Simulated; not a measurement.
# CuCl2: results and run times by method

CuCl2 has 3 atoms, and is taken here with a charge of +1 and with spin multiplicity 1. A run at the PBE0-D4/def2-TZVP level (119 basis functions) finished in 8.0 s, on 4 threads of an Arm Neoverse V1. Every run below took under a minute.

Neighbour distances: Cu–Cl 2.06 Å. Single points, run with an electronic-structure code. Settings: def2-TZVP (119 functions); no search from other starts. Hardware for each run: 4 threads of an Arm Neoverse V1.
- PBE-D4 (started from an earlier run): 4.3 s; energy −2559.99383 hartree
- r²SCAN-D4 (started from an earlier run): 11 s; energy −2560.52515 hartree
- PBE0-D4: 8.0 s; energy −2560.02572 hartree, HOMO–LUMO gap 1.55 eV

No ratio to PBE-D4 is drawn for r²SCAN-D4 or PBE0-D4, because of different settings or a start from an earlier run.

The PBE0-D4 run was launched with `dft run in.yaml --threads 4 --pin off --events-out ev --progress --plain --max-ram 3916MiB`.

Each time is the wall time of a single run on a shared host, where other jobs can slow it. The times of the program are those of a development build of December 2026. The results hold for the settings shown, and need not be converged.
